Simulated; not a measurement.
# C11H21Cl3Si: results and run times by method

C11H21Cl3Si (SMILES C=CCCCCCCCCC[Si](Cl)(Cl)Cl) has 36 atoms, and is taken here as neutral and with spin multiplicity 1. A run at the CCSD(T)/def2-SVP level (331 basis functions) needed 29 s, on one NVIDIA H100 GPU and 2 threads of an AMD EPYC 7R13 (Zen 3), building on an earlier run. Every run below took under a minute.

Neighbour distances: Si–Cl 2.07 to 2.08 Å, Si–C 1.87 Å, C–C 1.34 to 1.54 Å, C–H 1.10 to 1.11 Å. Single points, computed with an electronic-structure code. Settings: no search from other starts. Hardware for each run: one NVIDIA H100 GPU and 2 threads of an AMD EPYC 7R13 (Zen 3).

| Method | Basis | Energy (hartree) | Correlation energy (hartree) | HOMO–LUMO gap (eV) | Dipole (D) | Wall time | Notes |
| --- | --- | --- | --- | --- | --- | --- | --- |
| PBE-D4 | def2-TZVP (615 functions) | −2100.98725 | – | 5.16 | – | 7.0 s | density fitting; started from an earlier run |
| r²SCAN-D4 | def2-TZVP (615 functions) | −2101.89917 | – | 5.72 | 2.24 | 11 s | density fitting; started from an earlier run; also forces |
| HF | 6-31G (193 functions) | −2095.97390 | – | 12.58 | – | 6.0 s |  |
| PBE0-D4 | def2-TZVP (615 functions) | −2101.19934 | – | 7.28 | 2.25 | 11 s | density fitting; started from an earlier run; also forces |
| r²SCAN0-D4 | def2-TZVP (615 functions) | −2101.85464 | – | 7.63 | – | 12 s | density fitting; started from an earlier run |
| ωB97X-V | def2-TZVP (615 functions) | −2101.91773 | – | 11.88 | – | 14 s | density fitting; started from an earlier run |
| B2PLYP | def2-TZVP (615 functions) | −2101.32498 | – | – | – | 15 s | 31 frozen orbitals; density fitting; started from an earlier run |
| MP2 | def2-TZVP (615 functions) | −2099.06826 | −2.50725 | – | – | 15 s | 31 frozen orbitals; started from an earlier run |
| RPA@PBE | def2-TZVP (615 functions) | −2100.56074 | −4.15351 | – | – | 22 s | 31 frozen orbitals; started from an earlier run |
| CCSD(T) | def2-SVP (331 functions) | −2097.82077 | −2.28899 | – | – | 29 s | 31 frozen orbitals; started from an earlier run |

No ratio to PBE-D4/def2-TZVP is drawn for the higher levels, because of different settings or a start from an earlier run.

The CCSD(T)/def2-SVP run was launched with `dft run in.yaml --threads 2 --pin off --events-out ev --progress --plain --max-ram 32768MiB --backend cuda --devices 0, --max-vram 18GiB`.

Each time is the wall time of a single run on a shared host, where other jobs can slow it. Other jobs may have used the GPU too. The times of the program are those of a development build of December 2026. The results hold for the settings shown, and need not be converged.
